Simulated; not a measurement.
# How long does CCSD(T) take for C3H5ClO?

C3H5ClO (SMILES CC1OC1Cl) has 10 atoms, and is taken here as neutral and with spin multiplicity 1. A run at the CCSD(T)/def2-TZVPP level (236 basis functions) took 28 s, on 4 threads of an Intel Xeon 6975P-C (Granite Rapids). Every run below took under a minute.

Neighbour distances: C–Cl 1.76 Å, C–O 1.39 to 1.44 Å, C–C 1.45 to 1.49 Å, C–H 1.09 Å. Single points, run with an electronic-structure code. Each one ran with 4 threads of an Intel Xeon 6975P-C (Granite Rapids).

| Method | Basis | Energy (hartree) | Correlation energy (hartree) | HOMO–LUMO gap (eV) | Dipole (D) | Wall time | Notes |
| --- | --- | --- | --- | --- | --- | --- | --- |
| BLYP-D4 | def2-TZVPP (236 functions) | −652.74513 | – | 6.51 | – | 0.90 s |  |
| revPBE-D4 | def2-TZVPP (236 functions) | −652.68959 | – | 6.58 | – | 0.95 s |  |
| B97M-V | def2-TZVPP (236 functions) | −652.66684 | – | 7.28 | – | 2.9 s |  |
| r²SCAN-D4 | def2-TZVPP (236 functions) | −652.66847 | – | 7.20 | 2.56 | 1.9 s | also forces |
| HF | aug-pcseg-2 (349 functions) | −650.91352 | – | – | 2.83 | 3.6 s | also forces |
| HSE06-D4 | def2-TZVPP (236 functions) | −652.42038 | – | 8.28 | – | 1.4 s |  |
| PBE0-D4 | def2-TZVPP (236 functions) | −652.43881 | – | 9.07 | – | 1.3 s |  |
| r²SCAN0-D4 | def2-TZVPP (236 functions) | −652.64105 | – | 9.51 | – | 1.9 s |  |
| PBE-QIDH | def2-TZVPP (236 functions) | −652.31941 | – | – | – | 2.5 s | 9 frozen orbitals |
| MP2 | def2-QZVPP (448 functions) | −651.94012 | −0.99803 | – | – | 9.5 s | 9 frozen orbitals |
| RPA@PBE | def2-TZVPP (236 functions) | −652.35523 | −1.48966 | – | – | 2.3 s | 9 frozen orbitals |
| CCSD(T) | def2-TZVPP (236 functions) | −651.92756 | −1.00706 | – | – | 28 s | 9 frozen orbitals |

With matching settings and hardware, PBE-QIDH/def2-TZVPP took about 0.86 times as long as B97M-V/def2-TZVPP, RPA@PBE/def2-TZVPP about 0.81 times and CCSD(T)/def2-TZVPP about 9.8 times. A ratio under one can come from fewer iterations or a quieter host. No ratio to B97M-V/def2-TZVPP is drawn for MP2/def2-QZVPP, since the runs differ in settings.

The CCSD(T)/def2-TZVPP run was launched with `dft run in.yaml --threads 4 --pin off --events-out ev --progress --plain --max-ram 10444MiB`.

Each time is the wall time of a single run on a host shared with other jobs, which makes it rough. The times of the program are those of a development build of December 2026. Unless noted, its times include a search for a lower state from other starts. Results belong to these settings; their convergence is not shown here.
